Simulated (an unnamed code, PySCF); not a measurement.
# How long does MP2 take for C2H9BSi?

C2H9BSi has 13 atoms, and is taken here as neutral and with spin multiplicity 3, which need not be its ground state. A run at the MP2/def2-TZVP level (184 basis functions) took 84 s in PySCF, on 1 thread of an Arm Neoverse V1.

Neighbour distances: B–Si 2.04 Å, B–C 1.57 Å, Si–H 1.51 Å, C–H 1.11 to 1.12 Å. Single points, run with the unnamed code. Settings: def2-TZVP (184 functions); unrestricted; no search from other starts. Hardware for each run: 4 threads of an Arm Neoverse V2.
- PBE-D4 (started from an earlier run): energy −395.55555 hartree
- r²SCAN-D4 (started from an earlier run): energy −395.77018 hartree
- PBE0-D4: energy −395.60562 hartree

No ratio to PBE-D4 is drawn for r²SCAN-D4 or PBE0-D4, because of different settings or a start from an earlier run.

Another geometry was used too. Neighbour distances: B–Si 2.03 Å, B–C 1.56 Å, Si–H 1.49 to 1.50 Å, C–H 1.09 to 1.10 Å. Single point, run with PySCF 2.14.0. Settings: def2-TZVP (184 functions); unrestricted. MP2 (8 frozen orbitals) took 84 s on 1 thread of an Arm Neoverse V1. Result: energy −395.03962 hartree, correlation energy −0.55086 hartree.

The MP2 run was launched with `OMP_NUM_THREADS=1 python calc.py`.

Times are wall-clock times, each measured once on a shared host, where other jobs can slow it. The results hold for the settings shown, and need not be converged.
